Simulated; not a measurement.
# How long does CCSD(T) take for C4H5FN2Se?

C4H5FN2Se (SMILES CCc1nc(F)n[se]1) has 13 atoms, and is taken here as neutral and with spin multiplicity 1. A run at the CCSD(T)/def2-SVP level (155 basis functions) finished in 83 s, on 2 threads of an Intel Xeon at 2.7 GHz.

Neighbour distances include: N–Se 1.82 Å, C–Se 1.91 Å, C–F 1.32 Å, C–N 1.29 to 1.37 Å. Single points, computed with an electronic-structure code. Each one ran with 2 threads of an Intel Xeon at 2.7 GHz.
- MP2 (def2-TZVPP, 335 functions; 16 frozen orbitals): 21 s; energy −2764.25152 hartree, correlation energy −1.56690 hartree
- CCSD(T) (def2-SVP, 155 functions; 16 frozen orbitals): 83 s; energy −2763.31558 hartree, correlation energy −1.35956 hartree

No ratio is drawn from the two times, since the runs differ in settings.

Another geometry was used too. Neighbour distances include: N–Se 1.77 Å, C–Se 1.90 Å, C–F 1.32 Å, C–N 1.29 to 1.34 Å. Single point, run with an electronic-structure code. Settings: def2-SVP (155 functions); no search from other starts. r²SCAN-D4 took 4.2 s on 2 threads of an Intel Xeon at 2.7 GHz. Result: energy −2765.56556 hartree.

The CCSD(T)/def2-SVP run was launched with `dft run input.yaml --threads 2 --pin off --max-ram 5220MiB --events-out events.jsonl --progress --plain --runs-dir runs`.

Each time is the wall time of a single run on a host shared with other jobs, which makes it rough. The times of the program are those of a development build of December 2026. Unless noted, its times include a search for a lower state from other starts. The results hold for the settings shown, and need not be converged.
